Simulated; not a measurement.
# CH4Si2: results and run times by method

CH4Si2 has 7 atoms, and is taken here as neutral and with spin multiplicity 1. A run at the CCSD(T)/def2-TZVPP level (171 basis functions) needed 19 s, on 2 threads of an Arm Neoverse V2. Every run below took under a minute.

Neighbour distances: Si–Si 2.32 Å, Si–C 1.73 Å, Si–H 1.49 to 1.53 Å, C–H 1.09 Å. Single points, run with an electronic-structure code. Settings: def2-TZVPP (171 functions). Hardware for each run: 2 threads of an Arm Neoverse V2.

| Method | Energy (hartree) | Correlation energy (hartree) | HOMO–LUMO gap (eV) | Wall time | Notes |
| --- | --- | --- | --- | --- | --- |
| PBE-D4 | −619.06719 | – | – | 1.6 s |  |
| r²SCAN-D4 | −619.33143 | – | – | 3.0 s |  |
| B3LYP-D4 | −619.47000 | – | – | 2.2 s |  |
| PBE0-D4 | −619.11998 | – | 3.27 | 2.2 s |  |
| ωB97M-V | −619.34251 | – | – | 7.0 s |  |
| CCSD(T) | −618.42849 | −0.45711 | – | 19 s | 11 frozen orbitals |

With matching settings and hardware, r²SCAN-D4 took about 1.9 times as long as PBE-D4, ωB97M-V about 4.5 times and CCSD(T) about 12 times.

The CCSD(T) run was launched with `dft run in.yaml --threads 2 --pin off --events-out ev --progress --plain --max-ram 4352MiB`.

Times are wall-clock times, each measured once on a host shared with other jobs, which makes it rough. The times of the program are those of a development build of December 2026. Unless noted, its times include a search for a lower state from other starts. Results belong to these settings; their convergence is not shown here.
